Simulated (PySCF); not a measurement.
# What mPW1PW91 and PBE0 cost for C6H9FO2

C6H9FO2 (SMILES C=CCOC(=O)C(C)F) has 18 atoms, and is taken here as neutral and with spin multiplicity 1. An NMR calculation at the PBE0/pcSseg-1 level (198 basis functions) finished in 36 s in PySCF, on 1 thread of an Intel Xeon 6975P-C (Granite Rapids). Every run below took under a minute.

Neighbour distances: C–F 1.37 Å, C–O 1.20 to 1.42 Å, C–C 1.33 to 1.52 Å, C–H 1.09 to 1.10 Å. NMR calculations, run with PySCF 2.14.0 (with in-house routines). Settings: pcSseg-1 (198 functions); density fitting. Each run used 1 thread of an Intel Xeon 6975P-C (Granite Rapids).
- PBE0 (continuum solvent, tetrahydrofuran): 36 s; mean C shielding 81.7 ppm, mean H shielding 27.10 ppm, HOMO–LUMO gap 7.48 eV
- mPW1PW91: 35 s; mean C shielding 81.5 ppm, mean H shielding 27.29 ppm, HOMO–LUMO gap 7.55 eV

No cost ratio is given, since the runs differ in settings.

Times are wall-clock times, each measured once on a shared host, where other jobs can slow it. The results hold for the settings shown, and need not be converged.
